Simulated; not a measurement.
# What PBE and HSE06 cost for B33N32

The system is a supercell of composition B33N32 with a charge of +2 per cell. A run at the HSE06 level (65 atoms, 1×1×1 shifted k mesh) finished in 21 s, on one NVIDIA GB300 GPU and 8 threads of an Arm Neoverse V2. Every run below took under a minute.

Cell: 65 atoms, edges of 7.212 Å, angles of 90°, 5.77 Å³ per atom. Single points with forces, populations and analysis of states, run with an electronic-structure code. Settings: a 1×1×1 shifted k mesh; spin-polarised; symmetry off.
- LDA (plane waves to 420 eV with PAW): 6.1 s on one NVIDIA H100 GPU and 2 threads of an AMD EPYC 7R13 (Zen 3); gap 0.59 eV, largest force 0.279 eV/Å, net moment 1.00 μB
- PBE (plane waves to 420 eV with PAW): 4.7 s on one NVIDIA H100 GPU and 2 threads of an AMD EPYC 7R13 (Zen 3); gap 0.92 eV, largest force 0.129 eV/Å, net moment 1.00 μB
- r²SCAN (plane waves to 500 eV with PAW): 6.0 s on one NVIDIA GB300 GPU and 8 threads of an Arm Neoverse V2; gap 1.65 eV, largest force 0.494 eV/Å, net moment 1.00 μB
- HSE06 (plane waves to 420 eV with PAW): 21 s on one NVIDIA GB300 GPU and 8 threads of an Arm Neoverse V2; gap 2.10 eV, largest force 0.565 eV/Å, net moment 1.00 μB
- PBE0 (plane waves to 420 eV with PAW): 24 s on one NVIDIA H100 GPU and 2 threads of an AMD EPYC 7R13 (Zen 3); gap 2.87 eV, largest force 0.579 eV/Å, net moment 1.00 μB

No ratio to PBE is drawn for r²SCAN, HSE06 or PBE0, because of different hardware or settings or searches for a lower state. The gap is 1.18 eV wider with HSE06 than with PBE.

The HSE06 run was launched with `dft run in.yaml --threads 8 --pin off --max-ram 118750MiB --runs-dir r --events-out ev --progress --plain --backend cuda --devices 0,`.

Each time is the wall time of a single run on a host shared with other jobs, which makes it rough. Other jobs may have used the GPU too. The program was a development build of December 2026, and later builds may differ in speed. With spin, its times can include a search for a lower state. Gaps lie between the cell's highest filled and lowest empty level on the k mesh. The 1×1×1 mesh is coarse, and a denser one would cost more. Results belong to these settings; their convergence is not shown here.
